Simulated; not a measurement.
Timings for CHClFNSi: PBE, CCSD(T) and more

CHClFNSi has 6 atoms, and is taken here with a charge of −1 and with spin multiplicity 2. A run at the CCSD(T)/def2-SVP level (83 basis functions) needed 25 s, on 1 thread of an Arm Neoverse V1.

Neighbour distances include: Si–Cl 2.25 Å, Si–N 1.84 Å, Si–C 1.92 Å, C–F 1.40 Å. Single points, run with an electronic-structure code. Settings: def2-SVP (83 functions); unrestricted. Each run used 1 thread of an Arm Neoverse V1.

Method   Energy (hartree)  Correlation energy (hartree)  Wall time  Notes
PBE      −942.08525        –                             2.9 s
SVWN5    −938.57284        –                             1.6 s
r²SCAN   −942.47684        –                             9.0 s
HF       −940.36410        –                             2.9 s
B3LYP    −942.64632        –                             4.8 s
PBE0-D4  −942.15083        –                             5.1 s
ωB97M-V  −942.52334        –                             22 s
B2PLYP   −942.17115        –                             6.6 s      13 frozen orbitals
MP2      −941.05299        −0.68888                      2.6 s      13 frozen orbitals
RPA@PBE  −941.38697        −1.07686                      4.5 s      13 frozen orbitals
CCSD(T)  −941.10574        −0.74164                      25 s       13 frozen orbitals

No ratio to PBE is drawn for the higher levels, because of different settings or searches for a lower state. MP2 gives 93 % of the correlation energy of CCSD(T).

The CCSD(T) run was launched with:
    dft run in.yaml --threads 1 --pin off --max-ram 3480MiB --events-out events.jsonl --progress --plain --runs-dir runs

Each time is the wall time of a single run on a shared host, where other jobs can slow it. The program was a development build of December 2026, and later builds may differ in speed. Unless noted, its times include a search for a lower state from other starts. Results belong to these settings; their convergence is not shown here.
